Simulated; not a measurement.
# Timings for KLi4NbO5: PBE and r²SCAN

The system is a periodic cell of composition KLi4NbO5. A run at the r²SCAN level (22 atoms, 4×4×3 k mesh) finished in 97 s, on 1 thread of an Arm Neoverse V2.

Cell: 22 atoms, space group P-1, edges of 5.868, 5.990 and 8.336 Å, angles of 88.4°, 79° and 60.8°, 11.39 Å³ per atom. Single points with forces, stress, populations and field gradients, run with an electronic-structure code. Settings: a 4×4×3 k mesh; no spin polarisation. Hardware for each run: 1 thread of an Arm Neoverse V2.
- PBE (plane waves to 420 eV with PAW; also fields on a grid): 57 s; gap 3.84 eV, pressure −2.7 GPa, largest force 0.543 eV/Å
- r²SCAN (plane waves to 500 eV with PAW): 97 s; gap 4.26 eV, pressure −5.9 GPa, largest force 0.798 eV/Å

No ratio is drawn from the two times, since the runs differ in settings. The forces show that the atoms are well away from equilibrium.

The r²SCAN run was launched with `dft run input.yaml --threads 1 --pin off --max-ram 2560MiB --backend cpu --events-out ev --progress --plain --runs-dir out`.

Each time is the wall time of a single run on a host shared with other jobs, which makes it rough. The times of the program are those of a development build of December 2026. Gaps are read on the k mesh, which can miss the band edges. The results hold for the settings shown, and need not be converged.
